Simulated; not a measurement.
# C2H4ClSi: results and run times by method

C2H4ClSi has 8 atoms, and is taken here with a charge of +1 and with spin multiplicity 1. A run at the CCSD(T)/def2-TZVPP level (202 basis functions) took 40 s, on 2 threads of an Intel Xeon Platinum 8488C (Sapphire Rapids). Every run below took under a minute.

Neighbour distances: Si–C 1.79 Å, C–C 1.35 Å, Cl–H 1.30 to 1.33 Å, C–H 1.08 Å. No bond of normal length joins C2H2Si and H2Cl, which come within 3.09 Å. Single points, computed with an electronic-structure code. Settings: def2-TZVPP (202 functions). Each one ran with 2 threads of an Intel Xeon Platinum 8488C (Sapphire Rapids).

| Method | Energy (hartree) | Correlation energy (hartree) | HOMO–LUMO gap (eV) | Wall time | Notes |
| --- | --- | --- | --- | --- | --- |
| PBE-D4 | −827.48366 | – | – | 1.8 s |  |
| r²SCAN-D4 | −827.80743 | – | – | 2.9 s |  |
| B3LYP-D4 | −827.96105 | – | – | 2.6 s |  |
| PBE0-D4 | −827.54839 | – | 4.48 | 2.9 s |  |
| ωB97M-V | −827.83353 | – | – | 6.0 s |  |
| CCSD(T) | −826.80294 | −0.68831 | – | 40 s | 12 frozen orbitals |

With matching settings and hardware, r²SCAN-D4 took about 1.7 times as long as PBE-D4, ωB97M-V about 3.4 times and CCSD(T) about 22 times.

The CCSD(T) run was launched with `dft run in.yaml --threads 2 --pin off --events-out ev --progress --plain --max-ram 4352MiB`.

Each time is the wall time of a single run on a host shared with other jobs, which makes it rough. The program was a development build of December 2026, and later builds may differ in speed. Unless noted, its times include a search for a lower state from other starts. Results belong to these settings; their convergence is not shown here.
